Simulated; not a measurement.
# Timings for GeN2H4: PBE, CCSD(T) and more

GeN2H4 (SMILES N#N.[GeH4]) has 7 atoms, and is taken here as neutral and with spin multiplicity 1. A run at the CCSD(T)/def2-TZVPPD level (196 basis functions) finished in 29 s, on 4 threads of an Intel Xeon Platinum 8259CL (Cascade Lake). Every run below took under a minute.

Neighbour distances: N–N 1.09 Å, Ge–H 1.53 to 1.54 Å. No bond of normal length joins N2 and GeH4, which come within 3.35 Å. Single points, run with an electronic-structure code. Each run used 4 threads of an Intel Xeon Platinum 8259CL (Cascade Lake).

| Method | Basis | Energy (hartree) | Correlation energy (hartree) | HOMO–LUMO gap (eV) | Wall time | Notes |
| --- | --- | --- | --- | --- | --- | --- |
| PBE-D4 | def2-TZVPPD (196 functions) | −2188.51391 | – | – | 1.0 s |  |
| revPBE-D4 | def2-TZVPPD (196 functions) | −2188.78270 | – | – | 1.1 s |  |
| B97M-V | def2-TZVPPD (196 functions) | −2188.55926 | – | – | 3.3 s |  |
| r²SCAN-D4 | def2-TZVPPD (196 functions) | −2188.88859 | – | – | 1.9 s |  |
| HF | STO-3G (32 functions) | −2161.56716 | – | – | 0.15 s |  |
| HSE06-D4 | def2-TZVPPD (196 functions) | −2188.56328 | – | – | 1.8 s |  |
| PBE0-D4 | def2-TZVPPD (196 functions) | −2188.56895 | – | 9.03 | 1.6 s |  |
| ωB97M-V | def2-TZVPPD (196 functions) | −2188.80545 | – | – | 4.3 s |  |
| B2PLYP | def2-TZVPPD (196 functions) | −2188.51715 | – | – | 2.8 s | 11 frozen orbitals |
| MP2 | def2-QZVPPD (353 functions) | −2187.65689 | −0.94146 | – | 8.5 s | 11 frozen orbitals |
| CCSD(T) | def2-TZVPPD (196 functions) | −2187.36910 | −0.70008 | – | 29 s | 11 frozen orbitals |

With matching settings and hardware, ωB97M-V/def2-TZVPPD took about 4.3 times as long as PBE-D4/def2-TZVPPD, B2PLYP/def2-TZVPPD about 2.8 times and CCSD(T)/def2-TZVPPD about 29 times. No ratio to PBE-D4/def2-TZVPPD is drawn for MP2/def2-QZVPPD, since the runs differ in settings.

The CCSD(T)/def2-TZVPPD run was launched with `dft run in.yaml --threads 4 --pin off --events-out ev --progress --plain --max-ram 9574MiB`.

Each time is the wall time of a single run on a host shared with other jobs, which makes it rough. The times of the program are those of a development build of December 2026. Unless noted, its times include a search for a lower state from other starts. The results hold for the settings shown, and need not be converged.
